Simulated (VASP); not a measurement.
# What LDA and r²SCAN cost for LuTa2

The system is a crystal of composition LuTa2. A run at the r²SCAN level (6 atoms, 8×8×8 k mesh) took 16 min in VASP, with 1 MPI rank on an Intel Xeon.

Starting cell: 6 atoms, space group Fd-3m, edges of 5.573 Å, angles of 60°, 20.40 Å³ per atom. Relaxation of cell and atoms, computed with VASP 6.6.1. Settings: plane waves to 600 eV with PAW (Lu, Ta_pv); a 7×7×7 k mesh; no spin polarisation. LDA took 12 min with 1 MPI rank on an Intel Xeon. Result: relaxed volume 20.25 Å³/atom, no gap.

Another cell: 6 atoms, space group Fd-3m, edges of 5.602 Å, angles of 60°, 20.72 Å³ per atom. Single point, computed with VASP 6.6.1. Settings: plane waves to 660 eV with PAW (Lu, Ta_pv); an 8×8×8 k mesh; no spin polarisation. r²SCAN took 16 min with 1 MPI rank on an Intel Xeon. Result: no gap, pressure 5.6 GPa.

The time of r²SCAN includes a first step with PBE, which took 4.8 min.

Each step of the r²SCAN run was launched with `mpirun -np 1 vasp_std > vasp.out`.

Times are wall-clock times, each measured once on a shared host, where other jobs can slow it. Results belong to these settings; their convergence is not shown here.
